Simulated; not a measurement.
What r²SCAN and CCSD(T) cost for InN2H2F

InN2H2F has 6 atoms, and is taken here as neutral and with spin multiplicity 1. A run at the CCSD(T)/def2-TZVP level (155 basis functions) finished in 40 s, on 1 thread of an Intel Xeon 6975P-C (Granite Rapids). Every run below took under a minute.

Neighbour distances: In–F 2.12 Å, In–N 2.66 Å, N–N 1.22 Å, N–H 1.05 to 1.08 Å. Single points, computed with an electronic-structure code. Settings: core potential. Each run used 1 thread of an Intel Xeon 6975P-C (Granite Rapids).

Method   Basis                       Energy (hartree)  Correlation energy (hartree)  HOMO–LUMO gap (eV)  Dipole (D)  Wall time  Notes
PBE0     def2-TZVPD (188 functions)  −400.54974        –                             4.26                1.49        7.5 s      also forces
CCSD(T)  def2-TZVP (155 functions)   −399.75476        −0.96698                      –                   –           40 s       7 frozen orbitals

No cost ratio is given, since the runs differ in settings.

Another geometry was used too. Neighbour distances: In–F 2.10 Å, In–N 2.37 Å, N–N 1.21 Å, N–H 1.04 Å. Single point, run with an electronic-structure code. Settings: def2-SVP (78 functions); no search from other starts; core potential. r²SCAN-D4 took 1.1 s on 1 thread of an Intel Xeon 6975P-C (Granite Rapids). Result: energy −400.44712 hartree, HOMO–LUMO gap 2.18 eV.

The CCSD(T)/def2-TZVP run was launched with:
    dft run input.yaml --threads 1 --pin off --max-ram 2610MiB --events-out events.jsonl --progress --plain --runs-dir runs

Each time is the wall time of a single run on a host shared with other jobs, which makes it rough. The program was a development build of December 2026, and later builds may differ in speed. Unless noted, its times include a search for a lower state from other starts. The results hold for the settings shown, and need not be converged.
